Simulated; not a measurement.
# The cost of calculations on C5H15N3W

C5H15N3W has 24 atoms, and is taken here with a charge of +1 and with spin multiplicity 2. A run at the PBE0-D4/def2-TZVP level (378 basis functions) finished in 8.2 min, on 4 threads of an Arm Neoverse V1. Every run below took under ten minutes.

Neighbour distances include: W–N 1.98 Å, W–C 1.76 Å, C–C 1.49 to 1.55 Å, N–H 1.02 to 1.03 Å. Single points, run with an electronic-structure code. Settings: def2-TZVP (378 functions); unrestricted; no search from other starts; core potential. Hardware for each run: 4 threads of an Arm Neoverse V1.

| Method | Energy (hartree) | Wall time | Notes |
| --- | --- | --- | --- |
| PBE-D4 | −430.44658 | 45 s | started from an earlier run |
| PBE0-D4 | −430.41275 | 8.2 min |  |

No ratio is drawn from the two times, since the runs differ in settings.

The PBE0-D4 run was launched with `dft run in.yaml --threads 4 --pin off --events-out ev --progress --plain --max-ram 6963MiB`.

Times are wall-clock times, each measured once on a shared host, where other jobs can slow it. The times of the program are those of a development build of December 2026. Results belong to these settings; their convergence is not shown here.
